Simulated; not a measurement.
# C11H10ClFeOP at 5 levels of theory: results, times and hardware

C11H10ClFeOP has 25 atoms, and is taken here as neutral and with spin multiplicity 3, which need not be its ground state. A run at the MP2/def2-SVP level (285 basis functions) took 74 s, on 6 threads of an Intel Xeon at 2.5 GHz, building on an earlier run. Every run below took under five minutes.

Neighbour distances include: Fe–Cl 2.23 Å, Fe–P 2.43 Å, Fe–C 1.74 to 2.24 Å, C–P 1.75 Å. Single points, computed with an electronic-structure code. Settings: unrestricted; no search from other starts. Each run used 6 threads of an Intel Xeon at 2.5 GHz.
- PBE-D4 (def2-SVP, 285 functions; started from an earlier run): 18 s; energy −2563.82943 hartree
- r²SCAN-D4 (def2-SVP, 285 functions; started from an earlier run): 47 s; energy −2564.64064 hartree
- HF (STO-3G, 106 functions): 28 s; energy −2531.49687 hartree
- PBE0-D4 (def2-SVP, 285 functions; started from an earlier run): 43 s; energy −2563.89216 hartree
- MP2 (def2-SVP, 285 functions; 27 frozen orbitals; started from an earlier run): 74 s; energy −2561.25664 hartree, correlation energy −2.23134 hartree

No ratio to PBE-D4/def2-SVP is drawn for r²SCAN-D4/def2-SVP, PBE0-D4/def2-SVP or MP2/def2-SVP, because of a start from an earlier run. ⟨S²⟩ of the unrestricted determinant reaches 4.93, against 2.00 for a pure spin state.

The MP2/def2-SVP run was launched with `dft run in.yaml --threads 6 --pin off --events-out ev --progress --plain --max-ram 7833MiB`.

Each time is the wall time of a single run on a host shared with other jobs, which makes it rough. The program was a development build of December 2026, and later builds may differ in speed. The results hold for the settings shown, and need not be converged.
